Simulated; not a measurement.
# How long does PBE0 take for Ga2F4?

Ga2F4 has 6 atoms, and is taken here with a charge of −1 and with spin multiplicity 2. A run at the PBE0-D4/def2-TZVPD level (268 basis functions) took 55 s, on 2 threads of an AMD EPYC 7R13 (Zen 3). Every run below took under five minutes.

Neighbour distances: Ga–Ga 2.40 Å, Ga–F 1.74 Å. Single points, run with an electronic-structure code. Settings: def2-TZVPD (268 functions); unrestricted; no search from other starts. Each one ran with 2 threads of an AMD EPYC 7R13 (Zen 3).
- PBE-D4 (started from an earlier run): 22 s; energy −4248.54777 hartree
- PBE0-D4: 55 s; energy −4248.61323 hartree
- ωB97X-V (started from an earlier run): 1.7 min; energy −4248.99868 hartree

No ratio to PBE-D4 is drawn for PBE0-D4 or ωB97X-V, because of different settings or a start from an earlier run. The highest filled level lies above zero in at least one run, where the extra charge is then held only by the finite basis.

The PBE0-D4 run was launched with `dft run in.yaml --threads 2 --pin off --events-out ev --progress --plain --max-ram 32768MiB --backend cpu`.

Each time is the wall time of a single run on a host shared with other jobs, which makes it rough. The times of the program are those of a development build of December 2026. The results hold for the settings shown, and need not be converged.
